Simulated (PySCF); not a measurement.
# What HCTH407 and PBE0 cost for C5H11FOSi

C5H11FOSi (SMILES FCC1C[SiH2]CCO1) has 19 atoms, and is taken here as neutral and with spin multiplicity 1. A TDDFT calculation at the PBE0/def2-SVPD level (258 basis functions) finished in 85 s in PySCF, on 1 thread of an Intel Xeon at 2.7 GHz. Every run below took under five minutes.

Neighbour distances include: Si–C 1.90 Å, C–F 1.37 Å, C–O 1.41 Å, C–C 1.53 Å. TDDFT calculations with polarisability, run with PySCF 2.14.0 (with in-house routines). Settings: density fitting. Hardware for each run: 1 thread of an Intel Xeon at 2.7 GHz.

| Method | Basis | Lowest singlet excitation (eV) | HOMO–LUMO gap (eV) | Wall time | Notes |
| --- | --- | --- | --- | --- | --- |
| HCTH407 | pcSseg-1 (198 functions) | 6.28 | 6.26 | 65 s | 6 singlets and 5 triplets; Tamm–Dancoff |
| KT2 | 6-31++G** (214 functions) | 5.83 | 5.80 | 45 s | 1 singlet and 5 triplets; continuum solvent, cyclohexane |
| PBE0 | def2-SVPD (258 functions) | 7.13 | 8.24 | 85 s | 6 singlets and 2 triplets |

No ratio to HCTH407/pcSseg-1 is drawn for PBE0/def2-SVPD, since the runs differ in settings.

Each time is the wall time of a single run on a shared host, where other jobs can slow it. The results hold for the settings shown, and need not be converged.
